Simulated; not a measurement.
The cost of calculations on CuBHSO2F

CuBHSO2F has 7 atoms, and is taken here as neutral and with spin multiplicity 1. A run at the r²SCAN-D4/def2-SVP level (110 basis functions) needed 2.2 s, on 2 threads of an Arm Neoverse V2. Every run below took under ten seconds.

Neighbour distances include: Cu–O 1.80 to 2.13 Å, Cu–B 2.66 Å, S–O 1.75 Å, B–S 1.90 Å. Single points, run with an electronic-structure code. Each one ran with 2 threads of an Arm Neoverse V2.

Method     Basis                     Energy (hartree)  Wall time  Notes
r²SCAN-D4  def2-SVP (110 functions)  −2313.83241       2.2 s      no search from other starts
HF         STO-3G (48 functions)     −2284.35889       1.8 s

No ratio is drawn from the two times, since the runs differ in settings.

The r²SCAN-D4/def2-SVP run was launched with:
    dft run input.yaml --threads 2 --pin off --max-ram 4350MiB --events-out events.jsonl --progress --plain --runs-dir runs

Times are wall-clock times, each measured once on a shared host, where other jobs can slow it. The program was a development build of December 2026, and later builds may differ in speed. Unless noted, its times include a search for a lower state from other starts. The results hold for the settings shown, and need not be converged.
